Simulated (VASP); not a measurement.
# What PBE and r²SCAN cost for ScBr2

The system is a crystal of composition ScBr2. A relaxation of cell and atoms at the r²SCAN level (6 atoms, 3×3×4 k mesh) finished in 65 min in VASP, with 1 MPI rank on an Intel Xeon.

Starting cell: 6 atoms, space group Pnnm, edges of 6.487, 6.780 and 4.276 Å, angles of 90°, 31.34 Å³ per atom. Relaxations of cell and atoms, run with VASP 6.6.1. Settings: no spin polarisation.

| Method | Basis | k mesh | Relaxed volume (Å³/atom) | Gap (eV) | Wall time | Hardware |
| --- | --- | --- | --- | --- | --- | --- |
| PBE | PAW (Br, Sc_sv), 500 eV | 4×4×5 | 27.76 | none | 39 min | 1 MPI rank, Intel Xeon Platinum 8481C (Sapphire Rapids) |
| r²SCAN | PAW (Br, Sc_sv), 550 eV | 3×3×4 | 27.14 | none | 65 min | 1 MPI rank, Intel Xeon |

No ratio is drawn from the two times, since the runs differ in hardware and settings. The time of r²SCAN includes a first relaxation with PBE, which took 22 min. A busy host probably lengthened the run of PBE.

Each step of the r²SCAN run was launched with `mpirun -np 1 vasp_std > vasp.out`.

Times are wall-clock times, each measured once on a host shared with other jobs, which makes it rough. The results hold for the settings shown, and need not be converged.
